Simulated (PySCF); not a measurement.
# How long does TPSSh take for ReS2F4?

ReS2F4 has 7 atoms, and is taken here with a charge of −1 and with spin multiplicity 1. A run at the TPSSh level (124 basis functions) took 11 s in PySCF, on 2 threads of an Arm Neoverse V2, building on an earlier run. Every run below took under a minute.

Neighbour distances: Re–S 2.25 Å, Re–F 1.91 Å. Single points with forces, run with PySCF 2.14.0. Settings: Re def2-SVP with ECP60, S def2-SVP, F def2-SVP (124 functions); density fitting; started from an earlier run. Each one ran with 2 threads of an Arm Neoverse V2.

| Method | Energy (hartree) | HOMO–LUMO gap (eV) | Wall time |
| --- | --- | --- | --- |
| BLYP | −1273.71692 | 1.25 | 7.5 s |
| PBE | −1273.09694 | 1.29 | 7.3 s |
| TPSSh | −1273.73849 | 2.02 | 11 s |
| ωB97X | −1273.58357 | 6.69 | 10 s |

No ratio to PBE is drawn for TPSSh or ωB97X, because of a start from an earlier run.

The TPSSh run was launched with `OMP_NUM_THREADS=2 python run.py`.

Each time is the wall time of a single run on a shared host, where other jobs can slow it. Results belong to these settings; their convergence is not shown here.
